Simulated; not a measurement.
# How long does CCSD(T) take for AlN3H6?

AlN3H6 has 10 atoms, and is taken here as neutral and with spin multiplicity 1. A run at the CCSD(T)/def2-SVP level (90 basis functions) needed 3.9 s, on 2 threads of an Arm Neoverse V1. Every run below took under ten seconds.

Neighbour distances: Al–N 1.78 to 2.08 Å, N–N 1.43 Å, Al–H 1.59 Å, N–H 1.01 to 1.02 Å. Single points, run with an electronic-structure code. Hardware for each run: 2 threads of an Arm Neoverse V1.
- MP2 (def2-TZVPP, 219 functions; 8 frozen orbitals): 3.6 s; energy −409.59040 hartree, correlation energy −0.72688 hartree
- CCSD(T) (def2-SVP, 90 functions; 8 frozen orbitals): 3.9 s; energy −409.21008 hartree, correlation energy −0.63589 hartree

No cost ratio is given, since the runs differ in settings.

Another geometry was used too. Neighbour distances: Al–N 1.78 to 2.07 Å, N–N 1.46 Å, Al–H 1.52 Å, N–H 1.01 to 1.02 Å. Single point, run with an electronic-structure code. Settings: def2-SVP (90 functions); no search from other starts. r²SCAN-D4 took 1.7 s on 2 threads of an Arm Neoverse V1. Result: energy −409.98791 hartree, HOMO–LUMO gap 5.91 eV.

The CCSD(T)/def2-SVP run was launched with `dft run input.yaml --threads 2 --pin off --max-ram 5220MiB --events-out events.jsonl --progress --plain --runs-dir runs`.

Each time is the wall time of a single run on a host shared with other jobs, which makes it rough. The program was a development build of December 2026, and later builds may differ in speed. Unless noted, its times include a search for a lower state from other starts. The results hold for the settings shown, and need not be converged.
